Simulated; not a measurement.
The cost of calculations on C3H3In

C3H3In has 7 atoms, and is taken here as neutral and with spin multiplicity 1. A run at the r²SCAN-D4/def2-SVP level (83 basis functions) took 0.54 s, on 2 threads of an AMD EPYC 9B45 (Zen 5). Every run below took under ten seconds.

Neighbour distances: In–C 2.34 Å, C–C 1.38 to 1.68 Å, C–H 1.07 to 1.09 Å. Single points, run with an electronic-structure code. Each one ran with 2 threads of an AMD EPYC 9B45 (Zen 5).

Method     Basis                    Energy (hartree)  Wall time  Notes
r²SCAN-D4  def2-SVP (83 functions)  −306.04681        0.54 s     no search from other starts; core potential
HF         STO-3G (45 functions)    −5796.62968       0.18 s

No ratio is drawn from the two times, since the runs differ in settings.

The r²SCAN-D4/def2-SVP run was launched with:
    dft run input.yaml --threads 2 --pin off --max-ram 4350MiB --events-out events.jsonl --progress --plain --runs-dir runs

Times are wall-clock times, each measured once on a host shared with other jobs, which makes it rough. The program was a development build of December 2026, and later builds may differ in speed. Unless noted, its times include a search for a lower state from other starts. The results hold for the settings shown, and need not be converged.
